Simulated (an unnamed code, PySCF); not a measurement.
The cost of calculations on C4H3N3S

C4H3N3S (SMILES N#Cc1ncsc1N) has 11 atoms, and is taken here as neutral and with spin multiplicity 1. A run at the CCSD(T)/def2-SVP level (131 basis functions) took 23 s in the unnamed code, on 4 threads of an Arm Neoverse V1.

Neighbour distances include: C–S 1.74 to 1.77 Å, C–N 1.16 to 1.38 Å, C–C 1.40 to 1.42 Å, N–H 1.01 to 1.02 Å. Single points, run with the unnamed code. Each run used 4 threads of an Arm Neoverse V1.

Method   Basis                       Energy (hartree)  Correlation energy (hartree)  Wall time  Notes
MP2      def2-TZVPP (301 functions)  −715.57704        −1.38078                      11 s       12 frozen orbitals
CCSD(T)  def2-SVP (131 functions)    −714.89403        −1.20178                      23 s       12 frozen orbitals

No ratio is drawn from the two times, since the runs differ in settings.

Another geometry was used too. Neighbour distances include: C–S 1.73 to 1.76 Å, C–N 1.15 to 1.36 Å, C–C 1.39 to 1.40 Å, N–H 1.01 Å. NMR calculation, computed with PySCF 2.14.0 (with in-house routines). Settings: pcSseg-1 (158 functions); density fitting; continuum solvent, benzene; PBE0. Result: mean C shielding 53.0 ppm, mean H shielding 25.85 ppm, HOMO–LUMO gap 5.62 eV.

Neighbour distances include: C–S 1.73 to 1.76 Å, C–N 1.15 to 1.36 Å, C–C 1.39 to 1.40 Å, N–H 1.01 Å. Single point, run with the unnamed code. Settings: def2-SVP (131 functions); no search from other starts. r²SCAN-D4 took 1.9 s on 4 threads of an Arm Neoverse V1. Result: energy −716.09040 hartree.

The CCSD(T)/def2-SVP run was launched with:
    dft run input.yaml --threads 4 --pin off --max-ram 7830MiB --events-out events.jsonl --progress --plain --runs-dir runs

Each time is the wall time of a single run on a host shared with other jobs, which makes it rough. The unnamed code was a development build of December 2026, and later builds may differ in speed. Unless noted, its times include a search for a lower state from other starts. Results belong to these settings; their convergence is not shown here.
